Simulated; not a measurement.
# NaPb2: results and run times by method

NaPb2 has 3 atoms, and is taken here with a charge of −1 and with spin multiplicity 3, which need not be its ground state. A run at the CCSD(T)/def2-TZVPPD level (147 basis functions) took 67 s, on 4 threads of an Arm Neoverse V2, building on an earlier run. Every run below took under five minutes.

Neighbour distances: Pb–Pb 2.83 Å. No bond of normal length joins Na and Pb2, which come within 3.92 Å. Single points, computed with an electronic-structure code. Settings: unrestricted; no search from other starts; core potential; started from an earlier run. Hardware for each run: 4 threads of an Arm Neoverse V2.

| Method | Basis | Energy (hartree) | Correlation energy (hartree) | Wall time | Notes |
| --- | --- | --- | --- | --- | --- |
| PBE-D4 | def2-TZVPD (147 functions) | −548.06775 | – | 6.0 s |  |
| revPBE-D4 | def2-TZVPD (147 functions) | −548.24150 | – | 6.0 s |  |
| r²SCAN-D4 | def2-TZVPD (147 functions) | −548.25871 | – | 16 s |  |
| HSE06-D4 | def2-TZVPD (147 functions) | −548.00836 | – | 5.5 s |  |
| LC-ωPBE | def2-TZVPD (147 functions) | −548.07123 | – | 9.5 s |  |
| PBE0-D4 | def2-TZVPD (147 functions) | −548.01394 | – | 8.5 s |  |
| MP2 | def2-TZVPD (147 functions) | −546.52537 | −0.92476 | 6.5 s | 9 frozen orbitals |
| RPA@PBE | def2-TZVPD (147 functions) | −546.80072 | −1.25646 | 6.0 s | 9 frozen orbitals |
| CCSD(T) | def2-TZVPPD (147 functions) | −546.51254 | −0.91193 | 67 s | 9 frozen orbitals |

No ratio to PBE-D4/def2-TZVPD is drawn for the higher levels, because of different settings or a start from an earlier run. The highest filled level lies above zero in at least one run, where the extra charge is then held only by the finite basis. ⟨S²⟩ of the unrestricted determinant reaches 3.44, against 2.00 for a pure spin state. The T1 diagnostic reaches 0.049, so coupled cluster is less dependable here than usual.

The CCSD(T)/def2-TZVPPD run was launched with `dft run in.yaml --threads 4 --pin off --events-out ev --progress --plain --max-ram 3916MiB`.

Each time is the wall time of a single run on a shared host, where other jobs can slow it. The program was a development build of December 2026, and later builds may differ in speed. Results belong to these settings; their convergence is not shown here.
